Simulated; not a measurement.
# Ba8Hf8CO23: results and run times by method

The system is a supercell of composition Ba8Hf8CO23. A run at the HSE06 level (40 atoms, 1×1×1 shifted k mesh) needed 20 s, on one NVIDIA GB200 GPU and 8 threads of an Arm Neoverse V2. Every run below took under a minute.

Cell: 40 atoms, edges of 8.315 Å, angles of 90°, 14.37 Å³ per atom. Single points with forces, populations and analysis of states, computed with an electronic-structure code. Settings: a 1×1×1 shifted k mesh; spin-polarised; symmetry off. Each run used one NVIDIA GB200 GPU and 8 threads of an Arm Neoverse V2.

| Method | Basis | Gap (eV) | Largest force (eV/Å) | Net moment (μB) | Wall time |
| --- | --- | --- | --- | --- | --- |
| r²SCAN | PAW, 500 eV | 1.42 | 0.168 | 2.00 | 4.5 s |
| HSE06 | PAW, 420 eV | 2.39 | 0.288 | 2.00 | 20 s |

No cost ratio is given, since the runs differ in settings.

The HSE06 run was launched with `dft run in.yaml --threads 8 --pin off --max-ram 118750MiB --runs-dir r --events-out ev --progress --plain --backend cuda --devices 0, --max-vram 170GiB`.

Times are wall-clock times, each measured once on a host shared with other jobs, which makes it rough. Other jobs may have used the GPU too. The times of the program are those of a development build of December 2026. With spin, its times can include a search for a lower state. Gaps lie between the cell's highest filled and lowest empty level on the k mesh. The 1×1×1 mesh is coarse, and a denser one would cost more. The results hold for the settings shown, and need not be converged.
